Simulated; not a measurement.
# Timings for LaSe2: PBE, r²SCAN and more

The system is a crystal of composition LaSe2. A relaxation of cell and atoms at the r²SCAN level (12 atoms, 4×8×4 k mesh) took 4.8 min, on 4 threads of an Intel Xeon at 2.7 GHz. Every run below took under ten minutes.

Starting cell: 12 atoms, space group P2_1/c, edges of 8.624, 4.281 and 8.549 Å, angles of 90°, 90.2° and 90°, 26.31 Å³ per atom. Relaxations of cell and atoms, computed with an electronic-structure code. Settings: no spin polarisation.
- PBE (plane waves to 420 eV with PAW; 4×8×4 mesh): 7.0 min on 1 thread of an Intel Xeon Platinum 8375C (Ice Lake); relaxed volume 26.39 Å³/atom, gap 0.22 eV
- PBEsol (plane waves to 420 eV with PAW; 4×6×4 mesh): 2.8 min on 4 threads of an Arm Neoverse V1; relaxed volume 25.04 Å³/atom, no gap
- r²SCAN (plane waves to 500 eV with PAW; 4×8×4 mesh): 4.8 min on 4 threads of an Intel Xeon at 2.7 GHz; relaxed volume 26.38 Å³/atom, gap 0.53 eV

No ratio to PBE is drawn for r²SCAN, since the runs differ in hardware and settings.

The r²SCAN run was launched with `dft run input.yaml --threads 4 --pin off --max-ram 8192MiB --backend cpu --events-out ev --progress --plain --runs-dir out`.

Times are wall-clock times, each measured once on a shared host, where other jobs can slow it. The times of the program are those of a development build of December 2026. Gaps are read on the k mesh, which can miss the band edges. Results belong to these settings; their convergence is not shown here.
